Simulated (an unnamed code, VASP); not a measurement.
# What PBE and HSE06 cost for RuAsP

The system is a crystal of composition RuAsP. A run at the HSE06 level (6 atoms, 4×6×4 k mesh) needed 2.9 min in the unnamed code, on 4 threads of an Arm Neoverse V1.

Cell: 6 atoms, space group P2/m, edges of 5.279, 2.951 and 6.059 Å, angles of 90°, 91.7° and 90°, 15.72 Å³ per atom. Single points with forces and stress, computed with the unnamed code. Settings: no spin polarisation.
- PBE (plane waves to 420 eV with PAW; 4×6×4 mesh): 6.1 s on 4 threads of an Intel Xeon at 2.5 GHz (Skylake/Cascade Lake); gap 0.33 eV, pressure 2.6 GPa, largest force 0.208 eV/Å
- r²SCAN (plane waves to 500 eV with PAW; 6×8×4 mesh; also bands on a path and fields on a grid): 14 s on 4 threads of an Arm Neoverse V1; gap 0.35 eV, pressure 0.0 GPa, largest force 0.009 eV/Å
- HSE06 (plane waves to 420 eV with PAW; 4×6×4 mesh; also bands on a path): 2.9 min on 4 threads of an Arm Neoverse V1; gap 0.84 eV, pressure −3.7 GPa, largest force 0.085 eV/Å
- PBE0 (plane waves to 420 eV with PAW; 4×6×4 mesh; also bands on a path): 3.1 min on 4 threads of an Arm Neoverse V1; gap 1.48 eV, pressure −3.8 GPa, largest force 0.096 eV/Å

No ratio to PBE is drawn for r²SCAN, HSE06 or PBE0, since the runs differ in hardware and settings. From PBE to HSE06 the gap goes from 0.33 to 0.84 eV.

Starting cell: 6 atoms, space group P2/m, edges of 5.268, 2.916 and 6.024 Å, angles of 90°, 91.9° and 90°, 15.41 Å³ per atom. Relaxation of cell and atoms, run with VASP 6.6.1. Settings: plane waves to 550 eV with PAW (As, P, Ru_pv); a 4×8×4 k mesh; no spin polarisation. r²SCAN+rVV10 result: relaxed volume 15.63 Å³/atom, gap 0.34 eV.

The HSE06 run was launched with `dft run input.yaml --threads 4 --pin off --max-ram 5529MiB --backend cpu --events-out ev --progress --plain --runs-dir out`.

Times are wall-clock times, each measured once on a shared host, where other jobs can slow it. The unnamed code was a development build of December 2026, and later builds may differ in speed. Gaps are read on the k mesh, which can miss the band edges. The results hold for the settings shown, and need not be converged.
